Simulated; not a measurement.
# The cost of calculations on CH4Na2Si

CH4Na2Si has 8 atoms, and is taken here as neutral and with spin multiplicity 1. A run at the r²SCAN-D4/def2-SVP level (82 basis functions) finished in 9.6 s, on 2 threads of an Intel Xeon at 2.5 GHz (Skylake/Cascade Lake).

Neighbour distances include: Na–Si 2.73 to 2.89 Å, Si–C 1.79 Å, Na–C 2.67 to 2.71 Å, Si–H 1.51 Å. Single points, computed with an electronic-structure code. Each one ran with 2 threads of an Intel Xeon at 2.5 GHz (Skylake/Cascade Lake).
- r²SCAN-D4 (def2-SVP, 82 functions; no search from other starts): 9.6 s; energy −654.13434 hartree
- HF (STO-3G, 36 functions): 1.7 s; energy −644.81962 hartree

No ratio is drawn from the two times, since the runs differ in settings. A busy host probably lengthened the run of r²SCAN-D4/def2-SVP.

The r²SCAN-D4/def2-SVP run was launched with `dft run input.yaml --threads 2 --pin off --max-ram 4350MiB --events-out events.jsonl --progress --plain --runs-dir runs`.

Times are wall-clock times, each measured once on a shared host, where other jobs can slow it. The program was a development build of December 2026, and later builds may differ in speed. Unless noted, its times include a search for a lower state from other starts. Results belong to these settings; their convergence is not shown here.
